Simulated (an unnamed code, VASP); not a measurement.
# RuPd at 2 levels of theory: results, times and hardware

The system is a crystal of composition RuPd. A run at the r²SCAN level (2 atoms, 11×11×11 k mesh) took 69 s in VASP, with 1 MPI rank on an AMD EPYC 7R43 (Zen 3).

Starting cell: 2 atoms, space group Pm-3m, edges of 3.096 Å, angles of 90°, 14.84 Å³ per atom. Relaxation of cell and atoms, computed with the unnamed code. Settings: plane waves to 420 eV with PAW; an 18×18×18 k mesh; no spin polarisation; PBE. Result: relaxed volume 14.75 Å³/atom, no gap.

Another cell: 2 atoms, space group Pm-3m, edges of 3.008 Å, angles of 90°, 13.61 Å³ per atom. Single point, run with VASP 6.6.1. Settings: plane waves to 520 eV with PAW (Pd, Ru_pv); an 11×11×11 k mesh; no spin polarisation. r²SCAN took 69 s with 1 MPI rank on an AMD EPYC 7R43 (Zen 3). Result: no gap, pressure 17.4 GPa.

The time of r²SCAN includes a first step with PBE, which took 15 s.

Each step of the r²SCAN run was launched with `mpirun -np 1 vasp_std > vasp.out`.

Each time is the wall time of a single run on a shared host, where other jobs can slow it. The unnamed code was a development build of December 2026. The results hold for the settings shown, and need not be converged.
